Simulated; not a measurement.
# Timings for C2HGaO: HF and r²SCAN

C2HGaO (SMILES [O-][C]1=[CH][Ga]1) has 5 atoms, and is taken here with a charge of −1 and with spin multiplicity 2. A run at the r²SCAN-D4/def2-SVPD level (109 basis functions) finished in 4.2 s, on 2 threads of an Arm Neoverse V1.

Neighbour distances: Ga–C 1.99 to 2.13 Å, C–O 1.24 Å, C–C 1.34 Å, C–H 1.10 Å. Single points, computed with an electronic-structure code. Settings: unrestricted. Each run used 2 threads of an Arm Neoverse V1.

| Method | Basis | Energy (hartree) | Wall time | Notes |
| --- | --- | --- | --- | --- |
| r²SCAN-D4 | def2-SVPD (109 functions) | −2076.42932 | 4.2 s | no search from other starts |
| HF | STO-3G (34 functions) | −2050.02997 | 3.6 s |  |

No ratio is drawn from the two times, since the runs differ in settings. ⟨S²⟩ of the unrestricted determinant reaches 1.79, against 0.75 for a pure spin state.

The r²SCAN-D4/def2-SVPD run was launched with `dft run input.yaml --threads 2 --pin off --max-ram 4350MiB --events-out events.jsonl --progress --plain --runs-dir runs`.

Each time is the wall time of a single run on a shared host, where other jobs can slow it. The program was a development build of December 2026, and later builds may differ in speed. Unless noted, its times include a search for a lower state from other starts. Results belong to these settings; their convergence is not shown here.
